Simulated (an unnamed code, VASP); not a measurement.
# MgPbO2: results and run times by method

The system is a crystal of composition MgPbO2. A relaxation of cell and atoms at the r²SCAN+rVV10 level (8 atoms, 6×6×6 k mesh) finished in 28 min in VASP, with 1 MPI rank on an Intel Xeon.

Starting cell: 8 atoms, space group P4/mmm, edges of 5.155 Å, angles of 109.9°, 109.9° and 108.7°, 13.18 Å³ per atom. Relaxation of cell and atoms, run with VASP 6.6.1. Settings: plane waves to 660 eV with PAW (Mg, O, Pb_d); a 6×6×6 k mesh; no spin polarisation. r²SCAN+rVV10 took 28 min with 1 MPI rank on an Intel Xeon. Result: relaxed volume 13.15 Å³/atom, gap 0.22 eV.

The time of r²SCAN+rVV10 includes a first relaxation with PBE, which took 5.1 min.

Starting cell: 8 atoms, space group I4/mcm, edges of 5.622 Å, angles of 104.8°, 104.8° and 119.2°, 16.72 Å³ per atom. Relaxation of cell and atoms, computed with the unnamed code. Settings: plane waves to 420 eV with PAW; a 6×6×6 k mesh; no spin polarisation; PBEsol. Result: relaxed volume 13.18 Å³/atom, gap 0.59 eV.

Each step of the r²SCAN+rVV10 run was launched with `mpirun -np 1 vasp_std > vasp.out`.

Times are wall-clock times, each measured once on a host shared with other jobs, which makes it rough. The unnamed code was a development build of December 2026. Gaps are read on the k mesh, which can miss the band edges. Results belong to these settings; their convergence is not shown here.
